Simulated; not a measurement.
# Timings for TiBr2F2: B97 and PBE0

TiBr2F2 has 5 atoms, and is taken here with a charge of +1 and with spin multiplicity 2. A run at the PBE0/def2-TZVPD level (242 basis functions) finished in 99 s, on 2 threads of an Arm Neoverse V2. Every run below took under five minutes.

Neighbour distances: Ti–Br 2.32 Å, Ti–F 1.73 Å. Single point, run with an electronic-structure code. Settings: x2c-TZVPPall (222 functions); unrestricted. B97 took 40 s on 8 threads of an Arm Neoverse V2. Result: energy −6265.75857 hartree.

Another geometry was used too. Neighbour distances: Ti–Br 2.32 Å, Ti–F 1.72 Å. Single point, computed with an electronic-structure code. Settings: def2-TZVPD (242 functions); unrestricted. PBE0 took 99 s on 2 threads of an Arm Neoverse V2. Result: energy −6196.44734 hartree.

The PBE0/def2-TZVPD run was launched with `dft run input.yaml --threads 2 --pin off --max-ram 5220MiB --events-out events.jsonl --progress --plain --runs-dir runs`.

Each time is the wall time of a single run on a host shared with other jobs, which makes it rough. The program was a development build of December 2026, and later builds may differ in speed. Unless noted, its times include a search for a lower state from other starts. Results belong to these settings; their convergence is not shown here.
